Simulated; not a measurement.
GaSnHOCl2: results and run times by method

GaSnHOCl2 (SMILES [Cl][Ga]([Cl])[O][SnH]) has 6 atoms, and is taken here as neutral and with spin multiplicity 1. A run at the r²SCAN-D4/def2-SVP level (113 basis functions) took 1.2 s, on 2 threads of an Intel Xeon 6975P-C (Granite Rapids). Every run below took under ten seconds.

Neighbour distances: Sn–O 2.02 Å, Ga–Cl 2.07 Å, Ga–O 1.76 Å, Sn–H 1.90 Å. Single points, run with an electronic-structure code. Each run used 2 threads of an Intel Xeon 6975P-C (Granite Rapids).

Method     Basis                     Energy (hartree)  HOMO–LUMO gap (eV)  Wall time  Notes
r²SCAN-D4  def2-SVP (113 functions)  −3134.90295       2.52                1.2 s      no search from other starts; core potential
HF         STO-3G (69 functions)     −8847.89432       –                   0.74 s

No ratio is drawn from the two times, since the runs differ in settings.

The r²SCAN-D4/def2-SVP run was launched with:
    dft run input.yaml --threads 2 --pin off --max-ram 4350MiB --events-out events.jsonl --progress --plain --runs-dir runs

Times are wall-clock times, each measured once on a host shared with other jobs, which makes it rough. The times of the program are those of a development build of December 2026. Unless noted, its times include a search for a lower state from other starts. The results hold for the settings shown, and need not be converged.
